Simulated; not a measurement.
C8H17Br at 8 levels of theory: results, times and hardware

C8H17Br (SMILES CCCCCCCCBr) has 26 atoms, and is taken here as neutral and with spin multiplicity 1. A run at the CCSD(T)/cc-pVDZ level (207 basis functions) finished in 49 s, on 8 threads of an Intel Xeon 6975P-C (Granite Rapids).

Neighbour distances: C–Br 1.98 Å, C–C 1.51 to 1.53 Å, C–H 1.09 to 1.10 Å. Single points, run with an electronic-structure code. Each one ran with 4 threads of an Intel Xeon at 2.5 GHz (Skylake/Cascade Lake).

Method     Basis                    Energy (hartree)  Dipole (D)  Wall time  Notes
PBE-D4     def2-TZVPP               −2888.55301       2.40        20 s       also forces
r²SCAN-D4  def2-TZVPP               −2889.16427       2.54        31 s       also forces
B3LYP-D4   def2-TZVPP               −2889.45241       2.45        46 s       also forces
PBE0-D4    def2-TZVPP               −2888.70400       2.47        41 s       also forces
ωB97M-V    def2-TZVPP               −2889.04587       2.41        90 s       also forces
B2PLYP     def2-TZVPP               −2888.68242       –           71 s
MP2        cc-pVTZ (504 functions)  −2887.05849       –           58 s

On like hardware and at like settings, r²SCAN-D4/def2-TZVPP took about 1.5 times as long as PBE-D4/def2-TZVPP, and ωB97M-V/def2-TZVPP about 4.4 times. No ratio to PBE-D4/def2-TZVPP is drawn for B2PLYP/def2-TZVPP or MP2/cc-pVTZ, since the runs differ in settings.

Neighbour distances: C–Br 1.98 Å, C–C 1.51 to 1.53 Å, C–H 1.09 to 1.10 Å. Single point, run with an electronic-structure code. Settings: cc-pVDZ (207 functions). CCSD(T) took 49 s on 8 threads of an Intel Xeon 6975P-C (Granite Rapids). Result: energy −2886.70381 hartree.

The CCSD(T)/cc-pVDZ run was launched with:
    dft run input.yaml --threads 8 --pin off --max-ram 23552MiB --backend cpu --events-out ev --progress --plain --runs-dir out

Times are wall-clock times, each measured once on a shared host, where other jobs can slow it. The times of the program are those of a development build of December 2026. Unless noted, its times include a search for a lower state from other starts. Results belong to these settings; their convergence is not shown here.
